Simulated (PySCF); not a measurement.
# The cost of calculations on C4H13GeNSi

C4H13GeNSi (SMILES [SiH3][NH][GeH]1[CH2]CC[CH2]1) has 20 atoms, and is taken here as neutral and with spin multiplicity 1. An NMR calculation at the PBE0/pcSseg-1 level (215 basis functions) needed 77 s in PySCF, on 1 thread of an Arm Neoverse N1. Every run below took under five minutes.

Neighbour distances include: Ge–N 1.84 Å, Ge–C 1.97 Å, Si–N 1.73 Å, C–C 1.53 to 1.54 Å. NMR calculations, computed with PySCF 2.14.0 (with in-house routines). Settings: pcSseg-1 (215 functions); density fitting. Hardware for each run: 1 thread of an Arm Neoverse N1.

| Method | Mean C shielding (ppm) | Mean H shielding (ppm) | HOMO–LUMO gap (eV) | Wall time | Notes |
| --- | --- | --- | --- | --- | --- |
| B97-2 | 160.6 | 29.34 | 7.14 | 84 s |  |
| PBE0 | 162.0 | 29.15 | 7.38 | 77 s | continuum solvent, tetrahydrofuran |

No cost ratio is given, since the runs differ in settings.

Times are wall-clock times, each measured once on a host shared with other jobs, which makes it rough. Results belong to these settings; their convergence is not shown here.
